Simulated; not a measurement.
# The cost of calculations on YbNiIn4

The system is a periodic cell of composition YbNiIn4. A run at the r²SCAN level (24 atoms, 4×4×4 k mesh) needed 77 s, on 8 threads of an Arm Neoverse V2. Every run below took under five minutes.

Cell: 24 atoms, space group Cmcm, edges of 8.415, 8.415 and 8.477 Å, angles of 97.6°, 97.6° and 117.8°, 21.38 Å³ per atom. Single point with forces and stress, run with an electronic-structure code. Settings: plane waves to 420 eV with PAW; a 4×4×4 k mesh; no spin polarisation. PBEsol took 39 s on 8 threads of an Arm Neoverse V1. Result: no gap, pressure −0.1 GPa, largest force 0.019 eV/Å.

Another cell: 24 atoms, space group Cmcm, edges of 8.492, 8.492 and 8.538 Å, angles of 97.6°, 97.6° and 117.9°, 21.91 Å³ per atom. Single point with forces and stress, computed with an electronic-structure code. Settings: plane waves to 500 eV with PAW; a 4×4×4 k mesh; no spin polarisation. r²SCAN took 77 s on 8 threads of an Arm Neoverse V2. Result: no gap, pressure −0.1 GPa, largest force 0.020 eV/Å.

The r²SCAN run was launched with `dft run input.yaml --threads 8 --pin off --max-ram 14336MiB --backend cpu --events-out ev --progress --plain --runs-dir out`.

Each time is the wall time of a single run on a host shared with other jobs, which makes it rough. The times of the program are those of a development build of December 2026. Results belong to these settings; their convergence is not shown here.
